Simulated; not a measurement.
# Timings for BF4: PBE, CCSD(T) and more

BF4 (SMILES FB(F)F.[F-]) has 5 atoms, and is taken here with a charge of −1 and with spin multiplicity 1. A run at the CCSD(T)/def2-TZVPPD level (197 basis functions) finished in 31 s, on 4 threads of an Arm Neoverse V1. Every run below took under a minute.

Neighbour distances: B–F 1.41 Å. No bond of normal length joins F and BF3, which come within 2.11 Å. Single points, run with an electronic-structure code. Settings: def2-TZVPPD (197 functions). Each run used 4 threads of an Arm Neoverse V1.

| Method | Energy (hartree) | Correlation energy (hartree) | HOMO–LUMO gap (eV) | Wall time | Notes |
| --- | --- | --- | --- | --- | --- |
| PBE-D4 | −424.24919 | – | – | 1.1 s |  |
| r²SCAN-D4 | −424.47892 | – | – | 2.6 s |  |
| B3LYP-D4 | −424.66924 | – | – | 2.0 s |  |
| PBE0-D4 | −424.23902 | – | 7.42 | 1.7 s |  |
| ωB97M-V | −424.55798 | – | – | 4.6 s |  |
| CCSD(T) | −424.00551 | −1.16910 | – | 31 s | 5 frozen orbitals |

With matching settings and hardware, r²SCAN-D4 took about 2.3 times as long as PBE-D4, ωB97M-V about 4.0 times and CCSD(T) about 27 times.

The CCSD(T) run was launched with `dft run in.yaml --threads 4 --pin off --events-out ev --progress --plain --max-ram 9574MiB`.

Times are wall-clock times, each measured once on a host shared with other jobs, which makes it rough. The program was a development build of December 2026, and later builds may differ in speed. Unless noted, its times include a search for a lower state from other starts. Results belong to these settings; their convergence is not shown here.
